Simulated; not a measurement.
# How long does CCSD(T) take for C4H7BN2?

C4H7BN2 (SMILES Bc1cnc(C)[nH]1) has 14 atoms, and is taken here as neutral and with spin multiplicity 1. A run at the CCSD(T)/def2-SVP level (133 basis functions) needed 19 s, on 2 threads of an Intel Xeon 6975P-C (Granite Rapids). Every run below took under a minute.

Neighbour distances include: C–N 1.33 to 1.39 Å, C–C 1.40 to 1.49 Å, B–C 1.51 Å, N–H 1.01 Å. Single points, computed with an electronic-structure code. Each one ran with 2 threads of an Intel Xeon 6975P-C (Granite Rapids).
- MP2 (def2-TZVPP, 315 functions; 7 frozen orbitals): 12 s; energy −290.38204 hartree, correlation energy −1.14560 hartree
- CCSD(T) (def2-SVP, 133 functions; 7 frozen orbitals): 19 s; energy −289.94066 hartree, correlation energy −1.02527 hartree

No ratio is drawn from the two times, since the runs differ in settings.

Another geometry was used too. Neighbour distances include: C–N 1.32 to 1.39 Å, C–C 1.39 to 1.48 Å, B–C 1.51 Å, N–H 1.01 Å. Single point, computed with an electronic-structure code. Settings: def2-SVP (133 functions); no search from other starts. r²SCAN-D4 took 1.6 s on 2 threads of an Intel Xeon 6975P-C (Granite Rapids). Result: energy −290.60620 hartree, HOMO–LUMO gap 3.90 eV.

The CCSD(T)/def2-SVP run was launched with `dft run input.yaml --threads 2 --pin off --max-ram 5220MiB --events-out events.jsonl --progress --plain --runs-dir runs`.

Each time is the wall time of a single run on a host shared with other jobs, which makes it rough. The program was a development build of December 2026, and later builds may differ in speed. Unless noted, its times include a search for a lower state from other starts. The results hold for the settings shown, and need not be converged.
